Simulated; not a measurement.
# GaGe22H32: results and run times by method

GaGe22H32 has 55 atoms, and is taken here as neutral and with spin multiplicity 2. A run at the PBE0-D4/def2-SVP level (896 basis functions) took 31 s, on one NVIDIA H100 GPU and 11 threads of an AMD EPYC 7R13 (Zen 3), building on an earlier run. Every run below took under a minute.

Neighbour distances: Ge–Ge 2.42 to 2.48 Å, Ga–Ge 2.43 to 2.53 Å, Ge–H 1.54 to 1.55 Å. Single points, computed with an electronic-structure code. Settings: def2-SVP (896 functions); unrestricted; no search from other starts; density fitting; started from an earlier run. Each run used one NVIDIA H100 GPU and 11 threads of an AMD EPYC 7R13 (Zen 3).
- PBE-D4: 8.0 s; energy −47625.53409 hartree
- B97M-V (also forces): 16 s; energy −47623.82198 hartree, dipole 1.19 D
- r²SCAN-D4: 9.0 s; energy −47632.65178 hartree
- PBE0-D4 (also forces): 31 s; energy −47626.81952 hartree, dipole 1.22 D

No ratio to PBE-D4 is drawn for B97M-V, r²SCAN-D4 or PBE0-D4, because of different settings or a start from an earlier run.

The PBE0-D4 run was launched with `dft run in.yaml --threads 11 --pin off --events-out ev --progress --plain --max-ram 110592MiB --backend cuda --devices 0, --max-vram 75GiB`.

Times are wall-clock times, each measured once on a host shared with other jobs, which makes it rough. The times of the program are those of a development build of December 2026. Results belong to these settings; their convergence is not shown here.
